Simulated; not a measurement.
# CKOSi at 2 levels of theory: results, times and hardware

CKOSi has 4 atoms, and is taken here with a charge of −1 and with spin multiplicity 1. A run at the r²SCAN-D4/def2-SVPD level (94 basis functions) took 2.1 s, on 2 threads of an Arm Neoverse V2. Every run below took under ten seconds.

Neighbour distances: K–Si 2.70 Å, C–O 1.11 Å. No bond of normal length joins CO and KSi, which come within 2.37 Å. Single points, computed with an electronic-structure code. Each one ran with 2 threads of an Arm Neoverse V2.
- r²SCAN-D4 (def2-SVPD, 94 functions; no search from other starts): 2.1 s; energy −1002.25696 hartree
- HF (STO-3G, 32 functions): 0.20 s; energy −989.52495 hartree

No cost ratio is given, since the runs differ in settings.

The r²SCAN-D4/def2-SVPD run was launched with `dft run input.yaml --threads 2 --pin off --max-ram 4350MiB --events-out events.jsonl --progress --plain --runs-dir runs`.

Times are wall-clock times, each measured once on a shared host, where other jobs can slow it. The times of the program are those of a development build of December 2026. Unless noted, its times include a search for a lower state from other starts. The results hold for the settings shown, and need not be converged.
